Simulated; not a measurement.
# Timings for Al2H4Se: PBE, CCSD(T) and more

Al2H4Se has 7 atoms, and is taken here with a charge of +1 and with spin multiplicity 2. A run at the CCSD(T)/cc-pVDZ level (83 basis functions) took 85 s, on 1 thread of an Arm Neoverse V2. Every run below took under ten minutes.

Neighbour distances: Al–Se 2.33 Å, Al–Al 2.58 Å, Se–H 1.47 Å, Al–H 1.59 Å. Single points, computed with an electronic-structure code. Settings: cc-pVDZ (83 functions); unrestricted. Hardware for each run: 1 thread of an Arm Neoverse V2.

| Method | Energy (hartree) | Correlation energy (hartree) | Wall time | Notes |
| --- | --- | --- | --- | --- |
| BLYP | −2888.50326 | – | 29 s |  |
| PBE | −2887.82521 | – | 29 s |  |
| r²SCAN | −2888.39587 | – | 71 s |  |
| HF | −2885.68914 | – | 14 s |  |
| B3LYP | −2888.54660 | – | 40 s |  |
| PBE0 | −2887.94795 | – | 48 s |  |
| ωB97M-V | −2888.27416 | – | 5.1 min |  |
| B2PLYP | −2887.79305 | – | 33 s | 19 frozen orbitals |
| MP2 | −2885.91831 | −0.22917 | 12 s | 19 frozen orbitals |
| RPA@PBE | −2886.15163 | −0.51541 | 43 s | 19 frozen orbitals |
| CCSD(T) | −2885.97630 | −0.28716 | 85 s | 19 frozen orbitals |

No ratio to PBE is drawn for the higher levels, because of different settings or searches for a lower state. MP2 gives 80 % of the correlation energy of CCSD(T).

The CCSD(T) run was launched with `dft run molecule.yaml --threads 1 --pin off --max-ram 2610MiB --events-out events.jsonl --progress --plain --runs-dir runs`.

Times are wall-clock times, each measured once on a host shared with other jobs, which makes it rough. The times of the program are those of a development build of December 2026. Unless noted, its times include a search for a lower state from other starts. The results hold for the settings shown, and need not be converged.
